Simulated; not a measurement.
# Si2NH7 at 3 levels of theory: results, times and hardware

Si2NH7 (SMILES [NH2+]=[SiH-].[SiH4]) has 10 atoms, and is taken here as neutral and with spin multiplicity 1. A geometry optimisation at the B3LYP/def2-SVP level (85 basis functions) needed 33 s, on 2 threads of an Arm Neoverse V1. Every run below took under a minute.

Neighbour distances: Si–N 1.71 Å, Si–H 1.46 to 1.49 Å, N–H 1.01 Å. No bond of normal length joins SiNH3 and SiH4, which come within 2.80 Å. Single points, run with an electronic-structure code. Each run used 2 threads of an Arm Neoverse V1.
- r²SCAN-D4 (def2-SVP, 85 functions; no search from other starts): 1.2 s; energy −637.57569 hartree
- HF (STO-3G, 30 functions): 0.10 s; energy −628.94454 hartree

No cost ratio is given, since the runs differ in settings.

Neighbour distances at the start: Si–N 1.73 Å, Si–H 1.47 to 1.54 Å, N–H 1.02 Å. No bond of normal length joins SiNH3 and SiH4, which come within 2.66 Å. Geometry optimisation, computed with an electronic-structure code. Settings: def2-SVP (85 functions). B3LYP took 33 s on 2 threads of an Arm Neoverse V1. Result: energy −637.72680 hartree, dipole 1.99 D.

The B3LYP/def2-SVP run was launched with `dft run input.yaml --threads 2 --pin off --max-ram 3072MiB --backend cpu --events-out ev --progress --plain --runs-dir out`.

Each time is the wall time of a single run on a shared host, where other jobs can slow it. The program was a development build of December 2026, and later builds may differ in speed. Unless noted, its times include a search for a lower state from other starts. The results hold for the settings shown, and need not be converged.
